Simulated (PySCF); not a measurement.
# C6H11GeNO: results and run times by method

C6H11GeNO (SMILES CC(C)C#[C][GeH2][C](N)=O) has 20 atoms, and is taken here as neutral and with spin multiplicity 1. A run at the B3LYP/def2-SVP level (199 basis functions) finished in 21 s in PySCF, on 1 thread of an Arm Neoverse V1. Every run below took under a minute.

Neighbour distances include: Ge–C 1.90 to 2.00 Å, C–O 1.21 Å, C–N 1.35 Å, C–C 1.21 to 1.53 Å. NMR calculation with field gradients, run with PySCF 2.14.0 (with in-house routines). Settings: pcSseg-1 (232 functions); density fitting; continuum solvent, acetone. mPW1PW91 took 56 s on 1 thread of an Arm Neoverse V1. Result: mean C shielding 109.5 ppm, mean H shielding 28.81 ppm, HOMO–LUMO gap 6.98 eV.

The geometry is the same as above. Single point, computed with PySCF 2.14.0 (with in-house routines). Settings: def2-SVP (199 functions); density fitting; continuum solvent, acetone. B3LYP took 21 s on 1 thread of an Arm Neoverse V1. Result: energy −2441.72278 hartree, HOMO–LUMO gap 6.49 eV, dipole 5.86 D.

Each time is the wall time of a single run on a shared host, where other jobs can slow it. The results hold for the settings shown, and need not be converged.
